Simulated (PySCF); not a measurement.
# C4H8O2: results and run times by method

C4H8O2 (SMILES C=C(O)OCC) has 14 atoms, and is taken here as neutral and with spin multiplicity 1. A run at the PBE0-D3(BJ)/def2-TZVP level (234 basis functions) took 6.2 s in PySCF, on 1 thread of an AMD EPYC 9R45 (Zen 5). Every run below took under a minute.

Neighbour distances: C–O 1.34 to 1.41 Å, C–C 1.34 to 1.51 Å, O–H 0.97 Å, C–H 1.09 to 1.11 Å. Single points, computed with PySCF 2.14.0 (with in-house routines). Settings: def2-TZVP (234 functions); density fitting. Each run used 1 thread of an AMD EPYC 9R45 (Zen 5).

| Method | Energy (hartree) | HOMO–LUMO gap (eV) | Dipole (D) | Wall time |
| --- | --- | --- | --- | --- |
| PBE-D3(BJ) | −307.42373 | 5.31 | 2.44 | 16 s |
| r²SCAN-D3(BJ) | −307.61828 | 6.05 | 2.51 | 20 s |
| PBE0-D3(BJ) | −307.44186 | 7.33 | 2.48 | 6.2 s |

With matching settings and hardware, PBE0-D3(BJ) took about 0.40 times as long as PBE-D3(BJ). A ratio under one can come from fewer iterations or a quieter host. No ratio to PBE-D3(BJ) is drawn for r²SCAN-D3(BJ), since the runs differ in settings.

Times are wall-clock times, each measured once on a host shared with other jobs, which makes it rough. Results belong to these settings; their convergence is not shown here.
